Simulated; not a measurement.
# The cost of calculations on Si4H9

Si4H9 (SMILES [SiH3][SiH][SiH2][SiH3]) has 13 atoms, and is taken here as neutral and with spin multiplicity 2. A run at the MP2/def2-TZVPP level (294 basis functions) finished in 14 s, on 2 threads of an Intel Xeon Platinum 8259CL (Cascade Lake). Every run below took under a minute.

Neighbour distances: Si–Si 2.34 to 2.36 Å, Si–H 1.49 to 1.50 Å. Single points, run with an electronic-structure code. Settings: unrestricted. Each run used 2 threads of an Intel Xeon Platinum 8259CL (Cascade Lake).
- PBE0 (def2-TZVPD, 253 functions; also forces): 20 s; energy −1162.86961 hartree, dipole 0.06 D
- MP2 (def2-TZVPP, 294 functions; 20 frozen orbitals): 14 s; energy −1161.45605 hartree, correlation energy −0.48614 hartree
- CCSD(T) (def2-SVP, 117 functions; 20 frozen orbitals): 21 s; energy −1161.04807 hartree, correlation energy −0.48757 hartree

No ratio to PBE0/def2-TZVPD is drawn for MP2/def2-TZVPP or CCSD(T)/def2-SVP, since the runs differ in settings.

Another geometry was used too. Neighbour distances: Si–Si 2.30 to 2.32 Å, Si–H 1.47 to 1.48 Å. Single point, computed with an electronic-structure code. Settings: def2-SVP (117 functions); unrestricted; no search from other starts. r²SCAN-D4 took 3.9 s on 2 threads of an Intel Xeon Platinum 8259CL (Cascade Lake). Result: energy −1162.84969 hartree.

The MP2/def2-TZVPP run was launched with `dft run input.yaml --threads 2 --pin off --max-ram 4350MiB --events-out events.jsonl --progress --plain --runs-dir runs`.

Each time is the wall time of a single run on a shared host, where other jobs can slow it. The times of the program are those of a development build of December 2026. Unless noted, its times include a search for a lower state from other starts. Results belong to these settings; their convergence is not shown here.
